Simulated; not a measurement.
# What PBE and CCSD(T) cost for Pb3O4

Pb3O4 has 7 atoms, and is taken here with a charge of +1 and with spin multiplicity 2. A run at the CCSD(T)/def2-SVP level (134 basis functions) took 5.4 min, on 4 threads of an Intel Xeon at 2.5 GHz, building on an earlier run.

Neighbour distances: Pb–O 2.04 to 2.39 Å, O–O 1.28 Å. Single points, computed with an electronic-structure code. Settings: unrestricted; no search from other starts; core potential; started from an earlier run. Each one ran with 4 threads of an Intel Xeon at 2.5 GHz.
- PBE-D4 (def2-TZVP, 274 functions; also forces): 19 s; energy −879.28509 hartree
- revPBE-D4 (def2-TZVP, 274 functions): 18 s; energy −879.64705 hartree
- r²SCAN-D4 (def2-TZVP, 274 functions): 29 s; energy −879.59322 hartree
- PBE0-D4 (def2-TZVP, 274 functions): 2.0 min; energy −879.13976 hartree
- PBE-QIDH (def2-TZVP, 274 functions; 16 frozen orbitals): 59 s; energy −878.39967 hartree
- CCSD(T) (def2-SVP, 134 functions; 16 frozen orbitals): 5.4 min; energy −875.51731 hartree, correlation energy −1.04381 hartree

No ratio to PBE-D4/def2-TZVP is drawn for the higher levels, since the runs differ in settings.

The CCSD(T)/def2-SVP run was launched with `dft run in.yaml --threads 4 --pin off --events-out ev --progress --plain --max-ram 4787MiB`.

Times are wall-clock times, each measured once on a shared host, where other jobs can slow it. The times of the program are those of a development build of December 2026. The results hold for the settings shown, and need not be converged.
